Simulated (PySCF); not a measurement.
# C7H11FSi at 2 levels of theory: results, times and hardware

C7H11FSi (SMILES CC(C)C1=C[SiH2]C=C1F) has 20 atoms, and is taken here as neutral and with spin multiplicity 1. An NMR calculation at the PBE0/pcSseg-1 level (215 basis functions) needed 38 s in PySCF, on 1 thread of an Arm Neoverse V1. Every run below took under a minute.

Neighbour distances include: Si–C 1.86 to 1.87 Å, C–F 1.33 Å, C–C 1.34 to 1.53 Å, Si–H 1.49 Å. NMR calculations, computed with PySCF 2.14.0 (with in-house routines). Settings: pcSseg-1 (215 functions); density fitting. Hardware for each run: 1 thread of an Arm Neoverse V1.
- PBE0 (also field gradients): 38 s; mean C shielding 91.5 ppm, mean H shielding 28.59 ppm, HOMO–LUMO gap 5.34 eV
- ωB97X-D: 47 s; mean C shielding 91.1 ppm, mean H shielding 28.72 ppm, HOMO–LUMO gap 8.90 eV

No ratio is drawn from the two times, since the runs differ in settings.

Times are wall-clock times, each measured once on a shared host, where other jobs can slow it. Results belong to these settings; their convergence is not shown here.
